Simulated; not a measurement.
# The cost of calculations on Pt3H3

Pt3H3 has 6 atoms, and is taken here with a charge of −1 and with spin multiplicity 1. A run at the PBE0-D4/def2-TZVPD level (156 basis functions) took 4.5 s, on 4 threads of an Intel Xeon Platinum 8259CL (Cascade Lake), building on an earlier run.

Neighbour distances: Pt–Pt 2.44 to 2.63 Å, Pt–H 1.53 to 1.56 Å. Single points, computed with an electronic-structure code. Settings: def2-TZVPD (156 functions); no search from other starts; core potential; started from an earlier run. Each run used 4 threads of an Intel Xeon Platinum 8259CL (Cascade Lake).
- PBE-D4: 3.4 s; energy −360.07918 hartree
- r²SCAN-D4: 6.0 s; energy −360.08627 hartree
- PBE0-D4: 4.5 s; energy −359.88517 hartree, HOMO–LUMO gap 1.48 eV

No ratio to PBE-D4 is drawn for r²SCAN-D4 or PBE0-D4, because of a start from an earlier run. The highest filled level lies above zero in at least one run, where the extra charge is then held only by the finite basis.

The PBE0-D4 run was launched with `dft run in.yaml --threads 4 --pin off --events-out ev --progress --plain --max-ram 3916MiB`.

Each time is the wall time of a single run on a host shared with other jobs, which makes it rough. The times of the program are those of a development build of December 2026. Results belong to these settings; their convergence is not shown here.
